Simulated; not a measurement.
# How long does r²SCAN take for BaAl2Te4?

The system is a crystal of composition BaAl2Te4. A relaxation of cell and atoms at the r²SCAN+rVV10 level (7 atoms, 6×6×6 k mesh) took 2.0 min, on 4 threads of an Arm Neoverse V1. Every run below took under five minutes.

Starting cell: 7 atoms, space group R-3m, edges of 15.247 Å, angles of 16.4°, 35.15 Å³ per atom. Relaxation of cell and atoms, computed with an electronic-structure code. Further output: fields on a grid. Settings: plane waves to 500 eV with PAW; a 6×6×6 k mesh; no spin polarisation. r²SCAN+rVV10 took 2.0 min on 4 threads of an Arm Neoverse V1. Result: relaxed volume 35.70 Å³/atom, gap 0.51 eV.

Starting cell: 7 atoms, space group R-3m, edges of 14.945 Å, angles of 17.2°, 36.29 Å³ per atom. Relaxation of cell and atoms, run with an electronic-structure code. Further output: fields on a grid. Settings: plane waves to 420 eV with PAW; a 6×6×6 k mesh; no spin polarisation. PBEsol took 72 s on 4 threads of an Arm Neoverse V1. Result: relaxed volume 35.15 Å³/atom, gap 0.06 eV.

The r²SCAN+rVV10 run was launched with `dft run input.yaml --threads 4 --pin off --max-ram 4608MiB --backend cpu --events-out ev --progress --plain --runs-dir out`.

Each time is the wall time of a single run on a shared host, where other jobs can slow it. The times of the program are those of a development build of December 2026. Gaps are read on the k mesh, which can miss the band edges. Results belong to these settings; their convergence is not shown here.
